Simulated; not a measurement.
# C5H8AlN: results and run times by method

C5H8AlN has 15 atoms, and is taken here as neutral and with spin multiplicity 1. A run at the r²SCAN-D4/def2-SVP level (142 basis functions) needed 2.0 s, on 4 threads of an Arm Neoverse V1. Every run below took under ten seconds.

Neighbour distances include: Al–N 2.04 Å, Al–C 2.14 to 2.32 Å, C–N 1.16 Å, C–C 1.33 to 1.56 Å. Single points, run with an electronic-structure code. Each one ran with 4 threads of an Arm Neoverse V1.

| Method | Basis | Energy (hartree) | Wall time | Notes |
| --- | --- | --- | --- | --- |
| r²SCAN-D4 | def2-SVP (142 functions) | −492.01661 | 2.0 s | no search from other starts |
| HF | STO-3G (47 functions) | −484.35406 | 0.22 s |  |

No ratio is drawn from the two times, since the runs differ in settings.

The r²SCAN-D4/def2-SVP run was launched with `dft run input.yaml --threads 4 --pin off --max-ram 7830MiB --events-out events.jsonl --progress --plain --runs-dir runs`.

Each time is the wall time of a single run on a shared host, where other jobs can slow it. The times of the program are those of a development build of December 2026. Unless noted, its times include a search for a lower state from other starts. The results hold for the settings shown, and need not be converged.
